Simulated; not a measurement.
# InSiNH4Cl at 2 levels of theory: results, times and hardware

InSiNH4Cl has 8 atoms, and is taken here with a charge of +1 and with spin multiplicity 1. A run at the r²SCAN-D4/def2-SVP level (96 basis functions) finished in 6.3 s, on 1 thread of an AMD EPYC (Zen 3). Every run below took under ten seconds.

Neighbour distances include: In–Cl 2.76 Å, In–N 2.54 Å, Si–N 1.64 Å, Cl–H 1.27 Å. Single points, computed with an electronic-structure code. Hardware for each run: 1 thread of an AMD EPYC (Zen 3).

| Method | Basis | Energy (hartree) | HOMO–LUMO gap (eV) | Wall time | Notes |
| --- | --- | --- | --- | --- | --- |
| r²SCAN-D4 | def2-SVP (96 functions) | −996.46637 | 4.19 | 6.3 s | no search from other starts; core potential |
| HF | STO-3G (54 functions) | −6478.93139 | – | 2.0 s |  |

No ratio is drawn from the two times, since the runs differ in settings.

The r²SCAN-D4/def2-SVP run was launched with `dft run input.yaml --threads 1 --pin off --max-ram 2610MiB --events-out events.jsonl --progress --plain --runs-dir runs`.

Each time is the wall time of a single run on a shared host, where other jobs can slow it. The program was a development build of December 2026, and later builds may differ in speed. Unless noted, its times include a search for a lower state from other starts. Results belong to these settings; their convergence is not shown here.
